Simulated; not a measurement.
# How long does CCSD(T) take for C2H4F2Sn?

C2H4F2Sn (SMILES FC[CH2][Sn][F]) has 9 atoms, and is taken here as neutral and with spin multiplicity 1. A run at the CCSD(T)/def2-SVP level (102 basis functions) finished in 16 s, on 2 threads of an Arm Neoverse V1. Every run below took under a minute.

Neighbour distances include: Sn–F 1.97 Å, Sn–C 2.22 Å, C–F 1.39 Å, C–C 1.51 Å. Single points, run with an electronic-structure code. Settings: core potential. Each run used 2 threads of an Arm Neoverse V1.
- PBE0 (def2-TZVPD, 246 functions; also forces): 11 s; energy −492.47517 hartree, HOMO–LUMO gap 4.12 eV, dipole 3.64 D
- MP2 (def2-TZVPP, 230 functions; 8 frozen orbitals): 6.6 s; energy −491.58823 hartree, correlation energy −1.15255 hartree
- CCSD(T) (def2-SVP, 102 functions; 8 frozen orbitals): 16 s; energy −490.88468 hartree, correlation energy −0.80057 hartree

No ratio to PBE0/def2-TZVPD is drawn for MP2/def2-TZVPP or CCSD(T)/def2-SVP, since the runs differ in settings.

Another geometry was used too. Neighbour distances include: Sn–F 2.05 Å, Sn–C 2.29 Å, C–F 1.38 Å, C–C 1.52 Å. Single point, run with an electronic-structure code. Settings: def2-SVP (102 functions); no search from other starts; core potential. r²SCAN-D4 took 2.0 s on 2 threads of an Arm Neoverse V1. Result: energy −492.34302 hartree.

The CCSD(T)/def2-SVP run was launched with `dft run input.yaml --threads 2 --pin off --max-ram 4350MiB --events-out events.jsonl --progress --plain --runs-dir runs`.

Times are wall-clock times, each measured once on a host shared with other jobs, which makes it rough. The program was a development build of December 2026, and later builds may differ in speed. Unless noted, its times include a search for a lower state from other starts. The results hold for the settings shown, and need not be converged.
